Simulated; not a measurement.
# Timings for AlHS2O: r²SCAN, CCSD(T) and more

AlHS2O has 5 atoms, and is taken here as neutral and with spin multiplicity 1. A run at the CCSD(T)/def2-TZVP level (148 basis functions) took 57 s, on 1 thread of an Intel Xeon at 2.5 GHz (Skylake/Cascade Lake). Every run below took under a minute.

Neighbour distances include: S–S 2.13 Å, Al–S 2.18 to 2.64 Å, S–O 1.70 Å, Al–O 1.75 Å. Single points, run with an electronic-structure code. Hardware for each run: 1 thread of an Intel Xeon at 2.5 GHz (Skylake/Cascade Lake).

| Method | Basis | Energy (hartree) | Correlation energy (hartree) | HOMO–LUMO gap (eV) | Dipole (D) | Wall time | Notes |
| --- | --- | --- | --- | --- | --- | --- | --- |
| PBE0 | def2-TZVPD (184 functions) | −1114.28619 | – | 4.33 | 2.06 | 22 s | also forces |
| CCSD(T) | def2-TZVP (148 functions) | −1113.23727 | −0.70363 | – | – | 57 s | 16 frozen orbitals |

No cost ratio is given, since the runs differ in settings.

Another geometry was used too. Neighbour distances include: S–S 2.11 Å, Al–S 2.23 to 2.60 Å, S–O 1.71 Å, Al–O 1.70 Å. Single point, computed with an electronic-structure code. Settings: def2-SVP (73 functions); no search from other starts. r²SCAN-D4 took 3.3 s on 1 thread of an Intel Xeon at 2.5 GHz (Skylake/Cascade Lake). Result: energy −1114.17229 hartree.

The CCSD(T)/def2-TZVP run was launched with `dft run input.yaml --threads 1 --pin off --max-ram 2610MiB --events-out events.jsonl --progress --plain --runs-dir runs`.

Times are wall-clock times, each measured once on a host shared with other jobs, which makes it rough. The times of the program are those of a development build of December 2026. Unless noted, its times include a search for a lower state from other starts. The results hold for the settings shown, and need not be converged.
